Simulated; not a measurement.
# What LDA and HSE06 cost for Zn2SnO4

The system is a periodic cell of composition Zn2SnO4. A run at the HSE06 level (28 atoms, 1×1×1 shifted k mesh) took 7.8 s, on one NVIDIA H100 GPU and 2 threads of an AMD EPYC 7R13 (Zen 3). Every run below took under a minute.

Cell: 28 atoms, space group Imma, edges of 5.993, 6.243 and 8.672 Å, angles of 90°, 11.59 Å³ per atom. Single points with forces, run with an electronic-structure code. Settings: plane waves to 420 eV with PAW (an earlier set); a 1×1×1 shifted k mesh; no spin polarisation. Each run used one NVIDIA H100 GPU and 2 threads of an AMD EPYC 7R13 (Zen 3).

| Method | Gap (eV) | Largest force (eV/Å) | Wall time |
| --- | --- | --- | --- |
| LDA | 2.89 | 0.092 | 2.7 s |
| HSE06 | 4.84 | 0.425 | 7.8 s |
| PBE0 | 5.60 | 0.419 | 12 s |

No ratio to LDA is drawn for HSE06 or PBE0, since the runs differ in settings. From LDA to HSE06 the gap goes from 2.89 to 4.84 eV.

Each time is the wall time of a single run on a shared host, where other jobs can slow it. Other jobs may have used the GPU too. The program was a development build of December 2026, and later builds may differ in speed. Gaps are read on the k mesh, which can miss the band edges. The 1×1×1 mesh is coarse, and a denser one would cost more. The results hold for the settings shown, and need not be converged.
